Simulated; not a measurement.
# The cost of calculations on CH3OSbZn

CH3OSbZn has 7 atoms, and is taken here as neutral and with spin multiplicity 1. A run at the CCSD(T)/def2-TZVPP level (218 basis functions) finished in 42 s, on 4 threads of an Intel Xeon 6975P-C (Granite Rapids). Every run below took under a minute.

Neighbour distances: Sb–O 1.97 Å, C–Sb 1.95 Å, O–H 0.96 Å, C–H 1.08 to 1.09 Å. No bond of normal length joins CH3OSb and Zn, which come within 3.14 Å. Single points, computed with an electronic-structure code. Settings: core potential. Each one ran with 4 threads of an Intel Xeon 6975P-C (Granite Rapids).

| Method | Basis | Energy (hartree) | Correlation energy (hartree) | HOMO–LUMO gap (eV) | Dipole (D) | Wall time | Notes |
| --- | --- | --- | --- | --- | --- | --- | --- |
| LDA | def2-TZVPP (218 functions) | −2130.63443 | – | 2.33 | – | 0.70 s |  |
| BLYP-D4 | def2-TZVPP (218 functions) | −2134.84289 | – | 2.34 | – | 1.0 s |  |
| B97M-V | def2-TZVPP (218 functions) | −2134.42465 | – | 2.44 | – | 2.9 s |  |
| r²SCAN-D4 | def2-TZVPP (218 functions) | −2134.81879 | – | 2.56 | 2.19 | 1.9 s | also forces |
| HSE06-D4 | def2-TZVPP (218 functions) | −2134.42338 | – | 2.97 | – | 1.7 s |  |
| PBE0-D4 | def2-TZVPP (218 functions) | −2134.43242 | – | 3.72 | – | 1.4 s |  |
| ωB97X-V | def2-TZVPP (218 functions) | −2134.56394 | – | 7.55 | – | 3.4 s |  |
| B2PLYP | def2-TZVPP (218 functions) | −2134.23485 | – | – | – | 2.6 s | 15 frozen orbitals |
| MP2 | def2-QZVPP (386 functions) | −2133.16145 | −1.56620 | – | – | 13 s | 15 frozen orbitals |
| RPA@PBE | def2-TZVPP (218 functions) | −2133.22053 | −1.74982 | – | – | 2.6 s | 15 frozen orbitals |
| CCSD(T) | def2-TZVPP (218 functions) | −2132.80977 | −1.26322 | – | – | 42 s | 15 frozen orbitals |

With matching settings and hardware, B2PLYP/def2-TZVPP took about 2.6 times as long as BLYP-D4/def2-TZVPP, RPA@PBE/def2-TZVPP about 2.6 times and CCSD(T)/def2-TZVPP about 42 times. No ratio to BLYP-D4/def2-TZVPP is drawn for r²SCAN-D4/def2-TZVPP or MP2/def2-QZVPP, since the runs differ in settings.

The CCSD(T)/def2-TZVPP run was launched with `dft run in.yaml --threads 4 --pin off --events-out ev --progress --plain --max-ram 10444MiB`.

Times are wall-clock times, each measured once on a host shared with other jobs, which makes it rough. The times of the program are those of a development build of December 2026. Unless noted, its times include a search for a lower state from other starts. Results belong to these settings; their convergence is not shown here.
